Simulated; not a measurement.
# GaAlSiAsH: results and run times by method

GaAlSiAsH (SMILES [AlH]1[Si-]2[Ga+][As]12) has 5 atoms, and is taken here as neutral and with spin multiplicity 1. A run at the CCSD(T)/def2-SVP level (105 basis functions) took 8.4 s, on 1 thread of an Intel Xeon 6975P-C (Granite Rapids). Every run below took under a minute.

Neighbour distances include: Ga–As 2.60 Å, Si–As 2.41 Å, Al–As 2.37 Å, Ga–Si 2.59 Å. Single points, computed with an electronic-structure code. Each one ran with 1 thread of an Intel Xeon 6975P-C (Granite Rapids).

| Method | Basis | Energy (hartree) | Correlation energy (hartree) | HOMO–LUMO gap (eV) | Dipole (D) | Wall time | Notes |
| --- | --- | --- | --- | --- | --- | --- | --- |
| PBE0 | def2-TZVPD (203 functions) | −4692.53469 | – | 3.50 | 0.78 | 11 s | also forces |
| MP2 | def2-TZVPP (194 functions) | −4689.55359 | −0.65714 | – | – | 8.1 s | 28 frozen orbitals |
| CCSD(T) | def2-SVP (105 functions) | −4688.79979 | −0.61613 | – | – | 8.4 s | 28 frozen orbitals |

No ratio to PBE0/def2-TZVPD is drawn for MP2/def2-TZVPP or CCSD(T)/def2-SVP, since the runs differ in settings.

Another geometry was used too. Neighbour distances include: Ga–As 2.60 Å, Si–As 2.54 Å, Al–As 2.38 Å, Ga–Si 2.66 Å. Single point, computed with an electronic-structure code. Settings: def2-SVP (105 functions); no search from other starts. r²SCAN-D4 took 2.1 s on 1 thread of an Intel Xeon 6975P-C (Granite Rapids). Result: energy −4692.52081 hartree, HOMO–LUMO gap 2.10 eV.

The CCSD(T)/def2-SVP run was launched with `dft run input.yaml --threads 1 --pin off --max-ram 2610MiB --events-out events.jsonl --progress --plain --runs-dir runs`.

Times are wall-clock times, each measured once on a shared host, where other jobs can slow it. The program was a development build of December 2026, and later builds may differ in speed. Unless noted, its times include a search for a lower state from other starts. The results hold for the settings shown, and need not be converged.
